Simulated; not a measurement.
# Timings for CuPHF3: PBE, PBE0 and more

CuPHF3 has 6 atoms, and is taken here as neutral and with spin multiplicity 3, which need not be its ground state. A run at the PBE0-D4/def2-TZVP level (181 basis functions) finished in 38 s, on 4 threads of an Intel Xeon at 2.5 GHz. Every run below took under a minute.

Neighbour distances: Cu–P 2.18 Å, P–F 1.58 Å, Cu–H 1.53 Å. Single points, computed with an electronic-structure code. Settings: def2-TZVP (181 functions); unrestricted; no search from other starts. Each one ran with 4 threads of an Intel Xeon at 2.5 GHz.

| Method | Energy (hartree) | Wall time | Notes |
| --- | --- | --- | --- |
| PBE-D4 | −2281.45689 | 17 s | started from an earlier run |
| r²SCAN-D4 | −2281.97981 | 37 s | started from an earlier run |
| PBE0-D4 | −2281.47168 | 38 s |  |

No ratio to PBE-D4 is drawn for r²SCAN-D4 or PBE0-D4, because of different settings or a start from an earlier run.

The PBE0-D4 run was launched with `dft run in.yaml --threads 4 --pin off --events-out ev --progress --plain --max-ram 3916MiB`.

Times are wall-clock times, each measured once on a host shared with other jobs, which makes it rough. The program was a development build of December 2026, and later builds may differ in speed. Results belong to these settings; their convergence is not shown here.
